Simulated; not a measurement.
How long does PBE0 take for C3H9MnN6?

C3H9MnN6 has 19 atoms, and is taken here with a charge of +2 and with spin multiplicity 3, which need not be its ground state. A run at the PBE0-D4/def2-TZVP level (378 basis functions) finished in 2.3 min, on 4 threads of an Intel Xeon 6975P-C (Granite Rapids). Every run below took under five minutes.

Neighbour distances: Mn–N 2.14 Å, Mn–C 1.91 Å, C–N 1.18 Å, N–H 1.03 Å. Single points, run with an electronic-structure code. Settings: def2-TZVP (378 functions); unrestricted; no search from other starts. Each one ran with 4 threads of an Intel Xeon 6975P-C (Granite Rapids).

Method     Energy (hartree)  Wall time  Notes
PBE-D4     −1597.93594       30 s       started from an earlier run
r²SCAN-D4  −1598.40629       54 s       started from an earlier run
PBE0-D4    −1597.88813       2.3 min

No ratio to PBE-D4 is drawn for r²SCAN-D4 or PBE0-D4, because of different settings or a start from an earlier run. ⟨S²⟩ of the unrestricted determinant reaches 3.11, against 2.00 for a pure spin state.

The PBE0-D4 run was launched with:
    dft run in.yaml --threads 4 --pin off --events-out ev --progress --plain --max-ram 9574MiB

Times are wall-clock times, each measured once on a host shared with other jobs, which makes it rough. The program was a development build of December 2026, and later builds may differ in speed. Results belong to these settings; their convergence is not shown here.
